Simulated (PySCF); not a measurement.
# The cost of calculations on C6H11S

C6H11S (SMILES CC(C)C1([S-])CC1) has 18 atoms, and is taken here with a charge of −1 and with spin multiplicity 1. An NMR calculation at the PBE0/pcSseg-1 level (181 basis functions) needed 2.9 min in PySCF, on 1 thread of an Intel Xeon at 2.5 GHz.

Neighbour distances: C–S 1.78 Å, C–C 1.50 to 1.53 Å, C–H 1.08 to 1.10 Å. NMR calculations, run with PySCF 2.14.0 (with in-house routines). Settings: pcSseg-1 (181 functions); density fitting. Hardware for each run: 1 thread of an Intel Xeon at 2.5 GHz.

| Method | Mean C shielding (ppm) | Mean H shielding (ppm) | HOMO–LUMO gap (eV) | Wall time | Notes |
| --- | --- | --- | --- | --- | --- |
| OLYP | 155.6 | 30.90 | 4.34 | 84 s | continuum solvent, dimethylsulfoxide |
| OPBE | 159.5 | 30.91 | 3.24 | 4.6 min | also fields on a grid |
| PBE0 | 158.3 | 31.02 | 4.86 | 2.9 min | also field gradients and a triplet excitation |

No ratio to OLYP is drawn for PBE0, since the runs differ in settings. A busy host probably lengthened the runs of OLYP, OPBE and PBE0.

Times are wall-clock times, each measured once on a shared host, where other jobs can slow it. Results belong to these settings; their convergence is not shown here.
